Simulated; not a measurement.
# The cost of calculations on CHFGeSi

CHFGeSi (SMILES [F][Ge]#[C][SiH]) has 5 atoms, and is taken here as neutral and with spin multiplicity 1. A run at the r²SCAN-D4/def2-SVP level (83 basis functions) needed 3.6 s, on 1 thread of an AMD EPYC 7R43 (Zen 3). Every run below took under ten seconds.

Neighbour distances: Ge–F 1.91 Å, Ge–C 1.99 Å, Si–C 1.71 Å, Si–H 1.47 Å. Single points, computed with an electronic-structure code. Hardware for each run: 1 thread of an AMD EPYC 7R43 (Zen 3).

| Method | Basis | Energy (hartree) | Wall time | Notes |
| --- | --- | --- | --- | --- |
| r²SCAN-D4 | def2-SVP (83 functions) | −2504.35732 | 3.6 s | no search from other starts |
| HF | STO-3G (38 functions) | −2473.08280 | 0.40 s |  |

No ratio is drawn from the two times, since the runs differ in settings.

The r²SCAN-D4/def2-SVP run was launched with `dft run input.yaml --threads 1 --pin off --max-ram 2610MiB --events-out events.jsonl --progress --plain --runs-dir runs`.

Times are wall-clock times, each measured once on a host shared with other jobs, which makes it rough. The times of the program are those of a development build of December 2026. Unless noted, its times include a search for a lower state from other starts. The results hold for the settings shown, and need not be converged.
